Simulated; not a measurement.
# LuMoN3: results and run times by method

The system is a crystal of composition LuMoN3. A run at the HSE06 level (5 atoms, 6×6×4 k mesh) needed 13 min, on 1 thread of an Intel Xeon 6975P-C (Granite Rapids).

Cell: 5 atoms, space group Pm, edges of 4.144, 3.540 and 5.500 Å, angles of 90°, 111.8° and 90°, 14.98 Å³ per atom. Single points, computed with an electronic-structure code. Settings: no spin polarisation. Hardware for each run: 1 thread of an Intel Xeon 6975P-C (Granite Rapids).
- PBE (plane waves to 420 eV with PAW; 8×8×6 mesh; started from an earlier run; also bands on a path): 32 s; gap 0.89 eV
- r²SCAN (plane waves to 500 eV with PAW; 8×8×6 mesh; also forces and stress): 32 s; gap 1.13 eV, pressure −3.2 GPa, largest force 0.394 eV/Å
- HSE06 (plane waves to 420 eV with PAW; 6×6×4 mesh; also forces, stress, bands on a path, DOS, populations and fields on a grid): 13 min; gap 1.80 eV, pressure −4.6 GPa, largest force 1.198 eV/Å

No ratio to PBE is drawn for r²SCAN or HSE06, since the runs differ in settings.

The HSE06 run was launched with `dft run input.yaml --threads 1 --pin off --max-ram 2560MiB --backend cpu --events-out ev --progress --plain --runs-dir out`.

Each time is the wall time of a single run on a host shared with other jobs, which makes it rough. The times of the program are those of a development build of December 2026. Gaps are read on the k mesh, which can miss the band edges. Results belong to these settings; their convergence is not shown here.
